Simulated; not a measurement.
# CH3F2NSi: results and run times by method

CH3F2NSi (SMILES FC1(F)N[SiH2]1) has 8 atoms, and is taken here as neutral and with spin multiplicity 1. A run at the CCSD(T)/def2-TZVPP level (208 basis functions) needed 2.4 min, on 2 threads of an Arm Neoverse V1. Every run below took under five minutes.

Neighbour distances include: Si–N 1.71 Å, Si–C 1.86 Å, C–F 1.36 Å, C–N 1.39 Å. Single points, run with an electronic-structure code. Each run used 2 threads of an Arm Neoverse V1.

| Method | Basis | Energy (hartree) | Correlation energy (hartree) | HOMO–LUMO gap (eV) | Dipole (D) | Wall time | Notes |
| --- | --- | --- | --- | --- | --- | --- | --- |
| BLYP-D4 | def2-TZVPP (208 functions) | −583.90758 | – | 4.90 | – | 2.7 s |  |
| revPBE-D4 | def2-TZVPP (208 functions) | −583.80553 | – | 4.94 | – | 2.7 s |  |
| B97M-V | def2-TZVPP (208 functions) | −583.78632 | – | 5.42 | – | 11 s |  |
| r²SCAN-D4 | def2-TZVPP (208 functions) | −583.78516 | – | 5.48 | 2.71 | 6.5 s | also forces |
| HSE06-D4 | def2-TZVPP (208 functions) | −583.50895 | – | 6.34 | – | 4.0 s |  |
| PBE0-D4 | def2-TZVPP (208 functions) | −583.52840 | – | 7.11 | – | 3.6 s |  |
| r²SCANh-D4 | def2-TZVPP (208 functions) | −583.76654 | – | 6.28 | – | 6.0 s |  |
| B2PLYP | def2-TZVPP (208 functions) | −583.63924 | – | – | – | 7.0 s | 9 frozen orbitals |
| MP2 | def2-QZVPP (388 functions) | −583.05162 | −1.06118 | – | – | 23 s | 9 frozen orbitals |
| RPA@PBE | def2-TZVPP (208 functions) | −583.42843 | −1.52831 | – | – | 6.0 s | 9 frozen orbitals |
| CCSD(T) | def2-TZVPP (208 functions) | −583.00446 | −1.03623 | – | – | 2.4 min | 9 frozen orbitals |

With matching settings and hardware, B2PLYP/def2-TZVPP took about 2.6 times as long as BLYP-D4/def2-TZVPP, RPA@PBE/def2-TZVPP about 2.3 times and CCSD(T)/def2-TZVPP about 53 times. No ratio to BLYP-D4/def2-TZVPP is drawn for r²SCAN-D4/def2-TZVPP or MP2/def2-QZVPP, since the runs differ in settings.

The CCSD(T)/def2-TZVPP run was launched with `dft run in.yaml --threads 2 --pin off --events-out ev --progress --plain --max-ram 4352MiB`.

Times are wall-clock times, each measured once on a shared host, where other jobs can slow it. The times of the program are those of a development build of December 2026. Unless noted, its times include a search for a lower state from other starts. The results hold for the settings shown, and need not be converged.
